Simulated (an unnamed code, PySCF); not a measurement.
# Timings for C6H5N: PBE, CCSD(T) and more

C6H5N (SMILES N#CC1=CCC=C1) has 12 atoms, and is taken here as neutral and with spin multiplicity 1. A run at the CCSD(T)/def2-TZVPP level (287 basis functions) needed 4.9 min in the unnamed code, on 4 threads of an Arm Neoverse V2.

Neighbour distances: C–N 1.15 Å, C–C 1.34 to 1.49 Å, C–H 1.08 to 1.10 Å. Single points, run with the unnamed code. Hardware for each run: 4 threads of an Arm Neoverse V2.

| Method | Basis | Energy (hartree) | Correlation energy (hartree) | HOMO–LUMO gap (eV) | Dipole (D) | Wall time | Notes |
| --- | --- | --- | --- | --- | --- | --- | --- |
| LDA | def2-TZVPP (287 functions) | −283.87366 | – | 3.60 | – | 1.4 s |  |
| revPBE-D4 | def2-TZVPP (287 functions) | −286.41385 | – | 3.60 | – | 2.3 s |  |
| B97M-V | def2-TZVPP (287 functions) | −286.45899 | – | 3.92 | – | 10 s |  |
| r²SCAN-D4 | def2-TZVPP (287 functions) | −286.28752 | – | 3.87 | 5.04 | 5.5 s | also forces |
| HSE06-D4 | def2-TZVPP (287 functions) | −286.10091 | – | 4.73 | – | 3.5 s |  |
| PBE0-D4 | def2-TZVPP (287 functions) | −286.11733 | – | 5.50 | – | 3.2 s |  |
| r²SCANh-D4 | def2-TZVPP (287 functions) | −286.27236 | – | 4.59 | – | 6.0 s |  |
| B2PLYP | def2-TZVPP (287 functions) | −286.21155 | – | – | – | 7.5 s | 7 frozen orbitals |
| MP2 | def2-QZVPP (549 functions) | −285.83729 | −1.19493 | – | – | 30 s | 7 frozen orbitals |
| RPA@PBE | def2-TZVPP (287 functions) | −286.33654 | −1.76965 | – | – | 6.5 s | 7 frozen orbitals |
| CCSD(T) | def2-TZVPP (287 functions) | −285.83799 | −1.20719 | – | – | 4.9 min | 7 frozen orbitals |

On like hardware and at like settings, B2PLYP/def2-TZVPP took about 5.4 times as long as LDA/def2-TZVPP, RPA@PBE/def2-TZVPP about 4.7 times and CCSD(T)/def2-TZVPP about 210 times. No ratio to LDA/def2-TZVPP is drawn for r²SCAN-D4/def2-TZVPP or MP2/def2-QZVPP, since the runs differ in settings.

Neighbour distances at the start: C–N 1.17 Å, C–C 1.36 to 1.50 Å, C–H 1.10 to 1.12 Å. Geometry optimisations, computed with the unnamed code. Hardware for each run: 4 threads of an Arm Neoverse V1.

| Method | Basis | Energy (hartree) | Dipole (D) | Wall time |
| --- | --- | --- | --- | --- |
| PBE-D4 | def2-SVP (123 functions) | −285.78927 | 4.73 | 11 s |
| r²SCAN-D4 | def2-TZVPP (287 functions) | −286.28769 | 5.06 | 51 s |
| B3LYP-D4 | def2-TZVPP (287 functions) | −286.47592 | 4.95 | 63 s |

No ratio to PBE-D4/def2-SVP is drawn for r²SCAN-D4/def2-TZVPP or B3LYP-D4/def2-TZVPP, since the runs differ in settings.

Neighbour distances: C–N 1.15 Å, C–C 1.34 to 1.49 Å, C–H 1.08 to 1.10 Å. Single points, computed with PySCF 2.14.0. Each run used 1 thread of an Intel Xeon at 2.5 GHz (Skylake/Cascade Lake).

| Method | Basis | Energy (hartree) | Correlation energy (hartree) | HOMO–LUMO gap (eV) | Dipole (D) | Notes |
| --- | --- | --- | --- | --- | --- | --- |
| TPSS | aug-cc-pVDZ (206 functions) | −286.43466 | – | 3.70 | 4.92 | also forces |
| HF | def2-SVP (123 functions) | −284.31228 | – | 11.38 | 5.02 | also forces |
| PBE0 | def2-SVP (123 functions) | −285.79736 | – | 5.57 | 4.79 | also forces |
| B2PLYP | def2-SVP (123 functions) | −285.83214 | – | – | – | 7 frozen orbitals |
| CCSD | 3-21G (73 functions) | −283.61053 | −0.67481 | – | – | 7 frozen orbitals |

The CCSD(T)/def2-TZVPP run was launched with `dft run in.yaml --threads 4 --pin off --events-out ev --progress --plain --max-ram 10444MiB`.

Each time is the wall time of a single run on a shared host, where other jobs can slow it. The unnamed code was a development build of December 2026, and later builds may differ in speed. Unless noted, its times include a search for a lower state from other starts. Results belong to these settings; their convergence is not shown here.
